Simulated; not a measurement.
# WHOCl3F2: results and run times by method

WHOCl3F2 has 8 atoms, and is taken here with a charge of −1 and with spin multiplicity 2. A run at the PBE0/def2-SVPD level (193 basis functions) took 8.1 s, on 2 threads of an Intel Xeon 6975P-C (Granite Rapids). Every run below took under a minute.

Neighbour distances: W–Cl 2.30 to 2.31 Å, W–F 1.85 to 1.86 Å, W–O 1.82 Å, O–H 0.96 Å. Single point, run with an electronic-structure code. Settings: def2-SVPD (193 functions); unrestricted; no search from other starts; core potential. PBE0 took 8.1 s on 2 threads of an Intel Xeon 6975P-C (Granite Rapids). Result: energy −1722.22502 hartree.

Another geometry was used too. Neighbour distances: W–Cl 2.27 to 2.33 Å, W–F 1.85 Å, W–O 1.85 Å, O–H 0.96 Å. Single point, run with an electronic-structure code. Settings: def2-TZVPD (310 functions); restricted open-shell; core potential. revPBE0 took 55 s on 4 threads of an Intel Xeon Platinum 8488C (Sapphire Rapids). Result: energy −1723.39027 hartree.

The PBE0/def2-SVPD run was launched with `dft run input.yaml --threads 2 --pin off --max-ram 6090MiB --events-out events.jsonl --progress --plain --runs-dir runs`.

Each time is the wall time of a single run on a shared host, where other jobs can slow it. The times of the program are those of a development build of December 2026. Unless noted, its times include a search for a lower state from other starts. Results belong to these settings; their convergence is not shown here.
